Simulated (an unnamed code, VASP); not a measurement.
# What r²SCAN cost for AgHgF3

The system is a crystal of composition AgHgF3. A relaxation of cell and atoms at the r²SCAN+rVV10 level (5 atoms, 6×6×6 k mesh) finished in 74 s in the unnamed code, on 2 threads of an Intel Xeon at 2.5 GHz (Skylake/Cascade Lake).

Starting cell: 5 atoms, space group Pm-3m, edges of 4.442 Å, angles of 90°, 17.53 Å³ per atom. Relaxation of cell and atoms, computed with the unnamed code. Further output: fields on a grid. Settings: plane waves to 500 eV with PAW; a 6×6×6 k mesh; no spin polarisation. r²SCAN+rVV10 took 74 s on 2 threads of an Intel Xeon at 2.5 GHz (Skylake/Cascade Lake). Result: relaxed volume 17.43 Å³/atom, no gap.

The cell is the same as at the start above. Single point, computed with VASP 6.6.1. Settings: plane waves to 520 eV with PAW (Ag, F, Hg); a 6×6×6 k mesh; no spin polarisation; PBEsol. Result: no gap, pressure 0.5 GPa.

A busy host probably lengthened the run of PBEsol.

The r²SCAN+rVV10 run was launched with `dft run input.yaml --threads 2 --pin off --max-ram 2211MiB --backend cpu --events-out ev --progress --plain --runs-dir out`.

Times are wall-clock times, each measured once on a host shared with other jobs, which makes it rough. The times of the unnamed code are those of a development build of December 2026. The results hold for the settings shown, and need not be converged.
